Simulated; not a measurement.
# As2S2 at 3 levels of theory: results, times and hardware

As2S2 has 4 atoms, and is taken here with a charge of −1 and with spin multiplicity 2. A run at the PBE0-D4/def2-TZVPD level (200 basis functions) took 17 s, on 4 threads of an Arm Neoverse N1. Every run below took under a minute.

Neighbour distances: As–As 2.34 Å, As–S 2.30 to 2.31 Å. Single points, run with an electronic-structure code. Settings: def2-TZVPD (200 functions); unrestricted; no search from other starts. Each run used 4 threads of an Arm Neoverse N1.
- PBE-D4 (started from an earlier run): 8.0 s; energy −5267.27544 hartree
- r²SCAN-D4 (started from an earlier run): 18 s; energy −5268.19599 hartree
- PBE0-D4: 17 s; energy −5267.45224 hartree

No ratio to PBE-D4 is drawn for r²SCAN-D4 or PBE0-D4, because of different settings or a start from an earlier run. The highest filled level lies above zero in at least one run, where the extra charge is then held only by the finite basis.

The PBE0-D4 run was launched with `dft run in.yaml --threads 4 --pin off --events-out ev --progress --plain --max-ram 4787MiB`.

Each time is the wall time of a single run on a host shared with other jobs, which makes it rough. The times of the program are those of a development build of December 2026. Results belong to these settings; their convergence is not shown here.
